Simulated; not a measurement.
# Timings for AlSi2H6: HF and r²SCAN

AlSi2H6 has 9 atoms, and is taken here as neutral and with spin multiplicity 2. A run at the r²SCAN-D4/def2-SVP level (84 basis functions) took 2.6 s, on 2 threads of an Intel Xeon Platinum 8259CL (Cascade Lake). Every run below took under ten seconds.

Neighbour distances: Al–Si 2.43 to 2.46 Å, Si–H 1.48 to 1.50 Å, Al–H 1.59 to 1.64 Å. Single points, run with an electronic-structure code. Settings: unrestricted. Each run used 2 threads of an Intel Xeon Platinum 8259CL (Cascade Lake).

| Method | Basis | Energy (hartree) | Wall time | Notes |
| --- | --- | --- | --- | --- |
| r²SCAN-D4 | def2-SVP (84 functions) | −824.55383 | 2.6 s | no search from other starts |
| HF | STO-3G (33 functions) | −813.57130 | 0.54 s |  |

No cost ratio is given, since the runs differ in settings.

The r²SCAN-D4/def2-SVP run was launched with `dft run input.yaml --threads 2 --pin off --max-ram 4350MiB --events-out events.jsonl --progress --plain --runs-dir runs`.

Each time is the wall time of a single run on a host shared with other jobs, which makes it rough. The times of the program are those of a development build of December 2026. Unless noted, its times include a search for a lower state from other starts. The results hold for the settings shown, and need not be converged.
